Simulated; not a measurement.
# Timings for C3H12AlN: LDA, CCSD(T) and more

C3H12AlN (SMILES C[NH2+][AlH-]([CH3])[CH3]) has 17 atoms, and is taken here as neutral and with spin multiplicity 1. A run at the CCSD(T)/def2-TZVPP level (334 basis functions) needed 19 min, on 4 threads of an Arm Neoverse V2.

Neighbour distances include: Al–N 2.06 Å, Al–C 1.98 Å, C–N 1.47 Å, Al–H 1.61 Å. Single points, computed with an electronic-structure code. Hardware for each run: 4 threads of an Arm Neoverse V2.

| Method | Basis | Energy (hartree) | Correlation energy (hartree) | HOMO–LUMO gap (eV) | Dipole (D) | Wall time | Notes |
| --- | --- | --- | --- | --- | --- | --- | --- |
| LDA | def2-TZVPP (334 functions) | −416.13822 | – | 4.95 | – | 1.8 s |  |
| revPBE-D4 | def2-TZVPP (334 functions) | −418.75209 | – | 4.99 | – | 2.8 s |  |
| B97M-V | def2-TZVPP (334 functions) | −418.77203 | – | 5.49 | – | 12 s |  |
| r²SCAN-D4 | def2-TZVPP (334 functions) | −418.69716 | – | 5.90 | 5.11 | 6.5 s | also forces |
| HSE06-D4 | def2-TZVPP (334 functions) | −418.48859 | – | 6.30 | – | 4.5 s |  |
| PBE0-D4 | def2-TZVPP (334 functions) | −418.50678 | – | 7.07 | – | 4.2 s |  |
| r²SCANh-D4 | def2-TZVPP (334 functions) | −418.68943 | – | 6.62 | – | 7.0 s |  |
| PBE-QIDH | def2-TZVPP (334 functions) | −418.39003 | – | – | – | 8.5 s | 9 frozen orbitals |
| MP2 | def2-QZVPP (658 functions) | −417.99568 | −0.91611 | – | – | 40 s | 9 frozen orbitals |
| RPA@PBE | def2-TZVPP (334 functions) | −418.49863 | −1.48588 | – | – | 9.0 s | 9 frozen orbitals |
| CCSD(T) | def2-TZVPP (334 functions) | −418.02187 | −0.95826 | – | – | 19 min | 9 frozen orbitals |

On like hardware and at like settings, PBE-QIDH/def2-TZVPP took about 4.9 times as long as LDA/def2-TZVPP, RPA@PBE/def2-TZVPP about 5.1 times and CCSD(T)/def2-TZVPP about 660 times. No ratio to LDA/def2-TZVPP is drawn for r²SCAN-D4/def2-TZVPP or MP2/def2-QZVPP, since the runs differ in settings.

The CCSD(T)/def2-TZVPP run was launched with `dft run in.yaml --threads 4 --pin off --events-out ev --progress --plain --max-ram 11315MiB`.

Times are wall-clock times, each measured once on a shared host, where other jobs can slow it. The times of the program are those of a development build of December 2026. Unless noted, its times include a search for a lower state from other starts. The results hold for the settings shown, and need not be converged.
